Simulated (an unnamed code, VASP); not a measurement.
# Timings for ScGaI6: PBEsol and r²SCAN

The system is a crystal of composition ScGaI6. A relaxation of cell and atoms at the r²SCAN+rVV10 level (8 atoms, 4×4×4 k mesh) took 65 s in the unnamed code, on 4 threads of an Arm Neoverse V1.

Starting cell: 8 atoms, space group Fm-3m, edges of 7.969 Å, angles of 60°, 44.73 Å³ per atom. Relaxation of cell and atoms, run with the unnamed code. Settings: plane waves to 500 eV with PAW; a 4×4×4 k mesh; no spin polarisation. r²SCAN+rVV10 took 65 s on 4 threads of an Arm Neoverse V1. Result: relaxed volume 45.25 Å³/atom, no gap.

Another cell: 8 atoms, space group R-3, edges of 7.562, 7.562 and 7.563 Å, angles of 55.4°, 34.11 Å³ per atom. Single point with forces and stress, run with VASP 6.6.1. Settings: plane waves to 520 eV with PAW (Ga_d, I, Sc_sv); a 4×4×4 k mesh; no spin polarisation; PBEsol. Result: gap 0.52 eV, pressure 0.0 GPa, largest force 0.007 eV/Å.

The r²SCAN+rVV10 run was launched with `dft run input.yaml --threads 4 --pin off --max-ram 4608MiB --backend cpu --events-out ev --progress --plain --runs-dir out`.

Each time is the wall time of a single run on a host shared with other jobs, which makes it rough. The times of the unnamed code are those of a development build of December 2026. Gaps are read on the k mesh, which can miss the band edges. The results hold for the settings shown, and need not be converged.
